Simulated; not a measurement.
# C2H2SSi: results and run times by method

C2H2SSi has 6 atoms, and is taken here with a charge of −1 and with spin multiplicity 2. A run at the r²SCAN-D4/def2-SVPD level (107 basis functions) finished in 37 s, on 2 threads of an Intel Xeon at 2.5 GHz (Skylake/Cascade Lake). Every run below took under a minute.

Neighbour distances: Si–C 1.84 Å, C–C 1.22 Å, S–H 1.33 Å, C–H 1.06 Å. No bond of normal length joins C2HSi and HS, which come within 8.97 Å. Single points, computed with an electronic-structure code. Settings: unrestricted. Each run used 2 threads of an Intel Xeon at 2.5 GHz (Skylake/Cascade Lake).
- r²SCAN-D4 (def2-SVPD, 107 functions; no search from other starts): 37 s; energy −764.63881 hartree
- HF (STO-3G, 30 functions): 4.5 s; energy −754.36247 hartree

No cost ratio is given, since the runs differ in settings. ⟨S²⟩ of the unrestricted determinant reaches 2.02, against 0.75 for a pure spin state.

The r²SCAN-D4/def2-SVPD run was launched with `dft run input.yaml --threads 2 --pin off --max-ram 4350MiB --events-out events.jsonl --progress --plain --runs-dir runs`.

Times are wall-clock times, each measured once on a host shared with other jobs, which makes it rough. The times of the program are those of a development build of December 2026. Unless noted, its times include a search for a lower state from other starts. The results hold for the settings shown, and need not be converged.
